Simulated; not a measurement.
# Timings for Bi8H10O17: PBE and PBE0

Bi8H10O17 has 35 atoms, and is taken here with a charge of −1 and with spin multiplicity 2. A run at the PBE0-D4/def2-SVP level (496 basis functions) took 19 s, on one NVIDIA H100 GPU and 2 threads of an AMD EPYC 7R13 (Zen 3), building on an earlier run. Every run below took under a minute.

Neighbour distances: Bi–Bi 3.52 to 3.68 Å, Bi–O 2.10 to 2.66 Å, O–H 0.98 to 1.05 Å. Single points, computed with an electronic-structure code. Settings: def2-SVP (496 functions); unrestricted; no search from other starts; density fitting; core potential; started from an earlier run. Hardware for each run: one NVIDIA H100 GPU and 2 threads of an AMD EPYC 7R13 (Zen 3).
- PBE-D4: 13 s; energy −3000.46865 hartree
- PBE0-D4: 19 s; energy −3000.09026 hartree

No cost ratio is given, because of a start from an earlier run. The highest filled level lies above zero in at least one run, where the extra charge is then held only by the finite basis.

The PBE0-D4 run was launched with `dft run in.yaml --threads 2 --pin off --events-out ev --progress --plain --max-ram 32768MiB --backend cuda --devices 0, --max-vram 18GiB`.

Each time is the wall time of a single run on a shared host, where other jobs can slow it. Other jobs may have used the GPU too. The program was a development build of December 2026, and later builds may differ in speed. Results belong to these settings; their convergence is not shown here.
